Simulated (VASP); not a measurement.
# MgO (Fm-3m) in VASP: notebook

The runs below take MgO through dielectric tensor, elastic constants, with PBE, LDA.

Everything below comes from runs of VASP 6.6.1. Logs are shortened: lines on timing, memory, paths and dates and some standing lists are left out, and cuts for length are marked.

**What was measured.**

“Electronic structure of alkaline earth and post-transition metal oxides”, 2009, arxiv:0908.1581 quotes, for a bulk crystal of MgO: band gap 7.83 eV.

From “Infrared Optical Properties of Ferropericlase (Mg1-xFexO): Experiment and Theory”, 2007, arxiv:0704.2267, for a bulk crystal of MgO at 295 K: high-frequency dielectric constant 2.95 ± 0.1.

The runs below are set against these values where they give the same quantity.

### Step 1. The structure

The structure is cubic, space group Fm-3m (No. 225). Conventional cell: a = 4.194 Å, b = 4.194 Å, c = 4.194 Å, α = 90.00°, β = 90.00°, γ = 90.00°. Around Mg (site symmetry m-3m) lie 6 O at 2.10 Å. Around O (site symmetry m-3m) lie 6 Mg at 2.10 Å.

The cell is a database's computed one.

### Step 2. Dielectric tensor, PBE

INCAR

```
SYSTEM = MgO
ALGO     = Normal         ! electronic algorithm
EDIFF    = 1E-8           ! SCF threshold, eV
ENCUT    = 520            ! plane-wave cutoff, eV
GGA      = PE             ! functional
ISIF     = 2              ! what is computed and relaxed
ISMEAR   = 0              ! smearing method
LASPH    = .TRUE.         ! aspherical terms in the spheres
LCHARG   = .FALSE.        ! write CHGCAR
LEPSILON = .TRUE.         ! dielectric tensor by DFPT
LREAL    = .FALSE.        ! projectors in reciprocal space
LWAVE    = .FALSE.        ! write WAVECAR
NELM     = 80             ! most SCF steps
PREC     = Accurate       ! precision mode
SIGMA    = 0.01           ! smearing width, eV
```

KPOINTS

```
k-points
0
G
  11 11 11
  0 0 0
```

POSCAR

```
MgO
1.0
    0.0000000000      2.0970013927      2.0970013927
    2.0970013927      0.0000000000      2.0970013927
    2.0970013927      2.0970013927      0.0000000000
Mg O
1 1
Direct
    0.0000000000      0.0000000000      0.0000000000
    0.5000000000      0.5000000000      0.5000000000
```

Potentials or basis: VASP PAW PBE potentials, release 64 (Mg, O).

On the command line:

```bash
$ cat potpaw_PBE.64/Mg/POTCAR potpaw_PBE.64/O/POTCAR > POTCAR
$ mpirun -np 1 vasp_std > vasp.out
```

OUTCAR:

```text
SYSTEM = MgO
   EDIFF = 1E-8
   ENCUT = 520
   GGA = PE
   ISIF = 2
   ISMEAR = 0
   LASPH = .TRUE.
   LEPSILON = .TRUE.
   LREAL = .FALSE.
   NELM = 80
   PREC = Accurate

 ion  position               nearest neighbor table
   1  0.000  0.000  0.000-   2 2.10   2 2.10   2 2.10   2 2.10   2 2.10   2 2.10
   2  0.500  0.500  0.500-   1 2.10   1 2.10   1 2.10   1 2.10   1 2.10   1 2.10

  LATTYP: Found a face centered cubic cell.
 ALAT       =     4.1940027854

  Lattice vectors:

 A1 = (   0.0000000000,   2.0970013927,   2.0970013927)
 A2 = (   2.0970013927,   0.0000000000,   2.0970013927)
 A3 = (   2.0970013927,   2.0970013927,   0.0000000000)

Analysis of symmetry for initial positions (statically):
=====================================================================
 Subroutine PRICEL returns:
 Original cell was already a primitive cell.

 Routine SETGRP: Setting up the symmetry group for a
 face centered cubic supercell.

 Subroutine GETGRP returns: Found 48 space group operations
 (whereof 48 operations were pure point group operations)
 out of a pool of 48 trial point group operations.

The static configuration has the point symmetry O_h .

Analysis of symmetry for dynamics (positions and initial velocities):
=====================================================================
 Subroutine PRICEL returns:
 Original cell was already a primitive cell.

 Routine SETGRP: Setting up the symmetry group for a
 face centered cubic supercell.

 Subroutine GETGRP returns: Found 48 space group operations
 (whereof 48 operations were pure point group operations)
 out of a pool of 48 trial point group operations.

The dynamic configuration has the point symmetry O_h .

 Subroutine INISYM returns: Found 48 space group operations
 (whereof 48 operations are pure point group operations),
 and found     1 'primitive' translations

----------------------------------------------------------------------------------------

                                     Primitive cell

  volume of cell :      18.4428

  direct lattice vectors                    reciprocal lattice vectors
     0.000000000  2.097001393  2.097001393    -0.238435702  0.238435702  0.238435702
     2.097001393  0.000000000  2.097001393     0.238435702 -0.238435702  0.238435702
     2.097001393  2.097001393  0.000000000     0.238435702  0.238435702 -0.238435702

  length of vectors
     2.965607810  2.965607810  2.965607810     0.412982751  0.412982751  0.412982751

  position of ions in fractional coordinates (direct lattice)
     0.000000000  0.000000000  0.000000000
     0.500000000  0.500000000  0.500000000

  ion indices of the primitive-cell ions
   primitive index   ion index
                 1           1
                 2           2

----------------------------------------------------------------------------------------

 KPOINTS: k-points

Automatic generation of k-mesh.
 Grid dimensions read from file:
 generate k-points for:   11   11   11

 Generating k-lattice:

  Cartesian coordinates                     Fractional coordinates (reciprocal lattice)
    -0.021675973  0.021675973  0.021675973     0.090909091  0.000000000  0.000000000
     0.021675973 -0.021675973  0.021675973     0.000000000  0.090909091  0.000000000
     0.021675973  0.021675973 -0.021675973     0.000000000  0.000000000  0.090909091

  Length of vectors
     0.037543886  0.037543886  0.037543886

[... 76 lines left out ...]
  Thomas-Fermi vector in A             =   2.373752
   LORBIT       =      0    0 simple, 1 ext, 2 COOP (PROOUT), +10 PAW based schemes
   GGA     = PE    functional components
   LHFCALC =     F    Hartree Fock is set to
   AEXX    =    0.0000 exact exchange contribution
   IVDW    =     0    specifies the selected vdW correction
   LEPSILON=     T    determine dielectric tensor
   LRPA    =     F    only Hartree local field effects (RPA)
 non-spin polarized calculation
 Gauss-broadening in eV      SIGMA  =   0.01
  energy-cutoff  :      520.00
  volume of cell :       18.44
 maximum number of plane-waves:       531
 NGX is ok and might be reduce to    24
   NGX = 11   NGY = 11   NGZ = 11

--------------------------------------- Ionic step        1  -------------------------------------------

 number of electron       8.0000004 magnetization

 E-fermi :   3.3884     XC(G=0): -11.1399

 val. band max:        3.2843518417   @ k =   0.0000   0.0000   0.0000
 cond. band min:       8.1373151195   @ k =   0.0000   0.0000   0.0000
 fundamental gap:      4.8529632777
 Fermi energy:         3.3883821630

 k-point     1 :       0.0000    0.0000    0.0000
  band No.  band energies     occupation
      1     -14.0458      2.00000
      2       3.2844      2.00000
      3       3.2844      2.00000
      4       3.2844      2.00000
      5       8.1373      0.00000
      6      19.1572      0.00000
      7      19.1572      0.00000
      8      19.1572      0.00000
[... 243 lines left out ...]
 k-point    24 :      -0.1818    0.1818    0.0000
  band No.  band energies     occupation
      1     -13.2443      2.00000
      2       0.4002      2.00000
      3       2.1551      2.00000
      4       2.9023      2.00000
      5      11.4461      0.00000
      6      15.4013      0.00000
      7      18.9006      0.00000
      8      21.3903      0.00000

 [... further k-points ...]

  FORCE on cell =-STRESS in cart. coord.  units (eV):
  Direction    XX          YY          ZZ          XY          YZ          ZX
  --------------------------------------------------------------------------------------
  -------------------------------------------------------------------------------------
  Total        0.7124763      0.7124763      0.7124763      0.0000000      0.0000000      0.0000000
  in kB       61.8948983     61.8948983     61.8948983      0.0000000      0.0000000      0.0000000
  external PRESSURE =      61.8948983 kB  Pullay stress =       0.0000000 kB

 VOLUME and BASIS-vectors are now :
 -----------------------------------------------------------------------------
  energy-cutoff  :      520.00
  volume of cell :       18.44
      direct lattice vectors                 reciprocal lattice vectors
     0.000000000  2.097001393  2.097001393    -0.238435702  0.238435702  0.238435702
     2.097001393  0.000000000  2.097001393     0.238435702 -0.238435702  0.238435702
     2.097001393  2.097001393  0.000000000     0.238435702  0.238435702 -0.238435702

 POSITION                                       TOTAL-FORCE (eV/Angst)
 -----------------------------------------------------------------------------------
      0.00000      0.00000      0.00000         0.000000      0.000000     -0.000000
      2.09700      2.09700      2.09700        -0.000000     -0.000000      0.000000
 -----------------------------------------------------------------------------------
    total drift:                               -0.000000     -0.000000      0.000000

  FREE ENERGIE OF THE ION-ELECTRON SYSTEM (eV)
  ---------------------------------------------------
  free  energy   TOTEN  =       -11.8976912089 eV

  energy  without entropy=      -11.8976912089  energy(sigma->0) =      -11.89769121

 HEAD OF MICROSCOPIC STATIC DIELECTRIC TENSOR (INDEPENDENT PARTICLE, excluding Hartree and local field effects)
 ------------------------------------------------------
           3.178705     0.000000    -0.000000
           0.000000     3.178705     0.000000
           0.000000     0.000000     3.178705
 ------------------------------------------------------

 Free energy of the ion-electron system (eV)
  ---------------------------------------------------
  ---------------------------------------------------
  free energy    TOTEN  =        -0.11896386 eV

  energy without entropy =       -0.11896386

------------------------ aborting loop because EDIFF is reached ----------------------------------------

--------------------------------------- Ionic step        2  -------------------------------------------

------------------------ aborting loop because EDIFF is reached ----------------------------------------

--------------------------------------- Ionic step        3  -------------------------------------------

 Free energy of the ion-electron system (eV)
  ---------------------------------------------------
  ---------------------------------------------------
  free energy    TOTEN  =        -0.11896386 eV

  energy without entropy =       -0.11896386

------------------------ aborting loop because EDIFF is reached ----------------------------------------

 PIEZOELECTRIC TENSOR FIELD DIRECTION 3  (e Angst)
 -----------------------------------------------------------------------------
    -0.00016  0.00000  0.00000           ( -0.00001  0.00000  0.00000)
     0.00000 -0.00016  0.00000           (  0.00000 -0.00001  0.00000)
     0.00000 -0.00000 -0.00016           (  0.00000  0.00000 -0.00001)

 PIEZOELECTRIC TENSOR FIELD DIRECTION 3  (C/m^2)
 -----------------------------------------------------------------------------
    -0.00014  0.00000  0.00000
     0.00000 -0.00014  0.00000
     0.00000 -0.00000 -0.00014

 MACROSCOPIC STATIC DIELECTRIC TENSOR (including local field effects in DFT)
 ------------------------------------------------------
           3.116089    -0.000000     0.000000
           0.000000     3.116089     0.000000
          -0.000000    -0.000000     3.116089
 ------------------------------------------------------

 PIEZOELECTRIC TENSOR (including local field effects)  for field in x, y, z        (e  Angst)
          XX          YY          ZZ          XY          YZ          ZX
  --------------------------------------------------------------------------------
  x     0.00000     0.00000     0.00000     0.00000     0.00000     0.00000
  y     0.00000     0.00000     0.00000     0.00000     0.00000     0.00000
  z     0.00000     0.00000     0.00000     0.00000     0.00000     0.00000

 PIEZOELECTRIC TENSOR (including local field effects)  for field in x, y, z        (C/m^2)
          XX          YY          ZZ          XY          YZ          ZX
  --------------------------------------------------------------------------------
  x     0.00000     0.00000     0.00000     0.00000     0.00000     0.00000
  y     0.00000     0.00000     0.00000     0.00000     0.00000     0.00000
  z     0.00000     0.00000     0.00000     0.00000     0.00000     0.00000

 BORN EFFECTIVE CHARGES (including local field effects) (in |e|, cummulative output)
 ---------------------------------------------------------------------------------
 ion    1
    1     1.96380    -0.00000     0.00000
    2    -0.00000     1.96380     0.00000
    3     0.00000     0.00000     1.96380
 ion    2
    1    -1.96380     0.00000    -0.00000
    2     0.00000    -1.96380    -0.00000
    3    -0.00000    -0.00000    -1.96380
```

Wall time 84 s (1 thread of Intel Xeon Platinum 8488C (Sapphire Rapids), shared host); peak memory 0.19 GiB.

What came out:

- Band gap on the k mesh: 4.85 eV, direct
- Electronic dielectric tensor (diagonal): 3.12
- Born charges (mean of the diagonal): Mg +1.96; O -1.96 e

Electronic dielectric tensor:
```
3.12 0.00 0.00
0.00 3.12 0.00
0.00 0.00 3.12
```

Born effective charge tensors (e):
atom 1, Mg
```
1.96 0.00 0.00
0.00 1.96 0.00
0.00 0.00 1.96
```
atom 2, O
```
-1.96  0.00  0.00
 0.00 -1.96  0.00
 0.00  0.00 -1.96
```

### Step 3. Elastic constants, LDA

INCAR

```
SYSTEM = MgO
PREC = Accurate
ENCUT = 600
EDIFF = 1E-8
ISMEAR = 0
SIGMA = 0.01
LREAL = .False.
LASPH = .True.
NELM = 80
ALGO = Normal
ISIF = 3
LWAVE = .False.
LCHARG = .True.
GGA = CA
IBRION = 6
NFREE = 2
POTIM = 0.015
NSW = 1
```

KPOINTS

```
Automatic mesh
0
Gamma
  8 8 8
  0 0 0
```

POSCAR is that of step 2.

Potentials or basis: VASP PAW LDA potentials, release 64 (Mg, O).

On the command line:

```bash
$ cat potpaw_LDA.64/Mg/POTCAR potpaw_LDA.64/O/POTCAR > POTCAR
$ mpirun -np 1 vasp_std > vasp.out
```

Run time: 2 min. Hardware: 1 thread of Intel Xeon Platinum 8488C (Sapphire Rapids), shared host; peak memory 0.17 GiB.

Results (log left out):

| Quantity | Value |
| --- | --- |
| Elastic constants C11, C12, C44 | 287, 87, 151 GPa |
| Voigt bulk modulus | 154 GPa |
| Highest phonon frequency at Γ, LO-TO splitting left out | 391 cm⁻¹ |

Phonon frequencies in cm⁻¹ (negative: imaginary):
| q point | frequencies |
| --- | --- |
| (0.000, 0.000, 0.000) | 0 0 0 391 391 391 |

Elastic tensor in Voigt notation (GPa, in the Cartesian axes of the cell as first typed):
```
287  87  87   0   0   0
 87 287  87   0   0   0
 87  87 287   0   0   0
  0   0   0 151   0   0
  0   0   0   0 151   0
  0   0   0   0   0 151
```

Clamped-ion elastic tensor (GPa):
```
287  87  87   0   0   0
 87 287  87   0   0   0
 87  87 287   0   0   0
  0   0   0 151   0   0
  0   0   0   0 151   0
  0   0   0   0   0 151
```

On the elastic constants: the cell is under a tension of 6.0 GPa (a pressure of −6.0 GPa), the mean of the first three numbers on OUTCAR's first "in kB" line. That line isn't among those quoted here. By convention, VASP's IBRION = 6 tables give the curvature of the energy in logarithmic strain, while the moduli and stability follow from the slopes of stress against strain. In a stressed cell the two differ by the pressure in the nine constants of the upper-left block (C11, C12, …, C33). So 6.0 GPa was taken from those nine, and the others, such as C44, are unchanged. That makes C11 287 GPa in place of 293, and the Voigt bulk modulus 154 GPa in place of 160.

Caveat: the cell is under stress, which shifts elastic constants.

### Step 4. Against experiment

Step 2. Measured gap of MgO: 7.83 eV (quoted in “Electronic structure of alkaline earth and post-transition metal oxides”, 2009, arxiv:0908.1581). This calculation gives 4.85 eV (-2.98 eV). The value is that of PBE, without temperature or zero-point motion. Semilocal functionals fall short of measured gaps as a rule. The cell is a database's relaxed one, not the measured one, which moves gaps too. Against the measured high-frequency dielectric constant of MgO, 2.95 (295 K; “Infrared Optical Properties of Ferropericlase (Mg1-xFexO): Experiment and Theory”, 2007, arxiv:0704.2267), the calculated 3.12 is off by +5.6 %.
